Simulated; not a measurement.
# CH4F3HfN at 2 levels of theory: results, times and hardware

CH4F3HfN has 10 atoms, and is taken here with a charge of +1 and with spin multiplicity 2. A run at the PBE0/def2-SVPD level (176 basis functions) needed 9.9 s, on 2 threads of an Arm Neoverse V2. Every run below took under a minute.

Neighbour distances include: Hf–F 1.91 to 1.92 Å, Hf–N 2.01 Å, Hf–C 3.09 Å, C–N 1.45 Å. Single point, run with an electronic-structure code. Settings: def2-SVPD (176 functions); unrestricted; core potential. PBE0 took 9.9 s on 2 threads of an Arm Neoverse V2. Result: energy −442.06464 hartree.

Another geometry was used too. Neighbour distances include: Hf–F 1.83 to 1.84 Å, Hf–N 1.93 Å, Hf–C 2.97 Å, C–N 1.39 Å. The geometry need not be a minimum. Single point with forces, computed with an electronic-structure code. Settings: def2-TZVPD (273 functions); restricted open-shell; no search from other starts; core potential. revPBE took 20 s on 4 threads of an Arm Neoverse V2. Result: energy −442.83045 hartree.

The PBE0/def2-SVPD run was launched with `dft run input.yaml --threads 2 --pin off --max-ram 5220MiB --events-out events.jsonl --progress --plain --runs-dir runs`.

Times are wall-clock times, each measured once on a host shared with other jobs, which makes it rough. The program was a development build of December 2026, and later builds may differ in speed. Unless noted, its times include a search for a lower state from other starts. Results belong to these settings; their convergence is not shown here.
